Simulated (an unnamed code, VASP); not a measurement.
# What r²SCAN cost for Sn2GeAs4

The system is a crystal of composition Sn2GeAs4. A relaxation of cell and atoms at the r²SCAN+rVV10 level (7 atoms, 6×6×4 k mesh) needed 3.3 min in the unnamed code, on 4 threads of an Arm Neoverse V1.

Starting cell: 7 atoms, space group C2/m, edges of 7.248, 7.248 and 6.618 Å, angles of 112.7°, 112.7° and 30.9°, 23.36 Å³ per atom. Relaxation of cell and atoms, run with the unnamed code. Further output: fields on a grid. Settings: plane waves to 500 eV with PAW; a 6×6×4 k mesh; no spin polarisation. r²SCAN+rVV10 took 3.3 min on 4 threads of an Arm Neoverse V1. Result: relaxed volume 23.75 Å³/atom, no gap.

The cell is the same as at the start above. Single point with forces and stress, run with VASP 6.6.1. Settings: plane waves to 520 eV with PAW (As, Ge_d, Sn_d); a 6×6×4 k mesh; no spin polarisation; PBEsol. Result: no gap, pressure 0.1 GPa, largest force 0.064 eV/Å.

The r²SCAN+rVV10 run was launched with `dft run input.yaml --threads 4 --pin off --max-ram 4608MiB --backend cpu --events-out ev --progress --plain --runs-dir out`.

Each time is the wall time of a single run on a shared host, where other jobs can slow it. The times of the unnamed code are those of a development build of December 2026. Results belong to these settings; their convergence is not shown here.
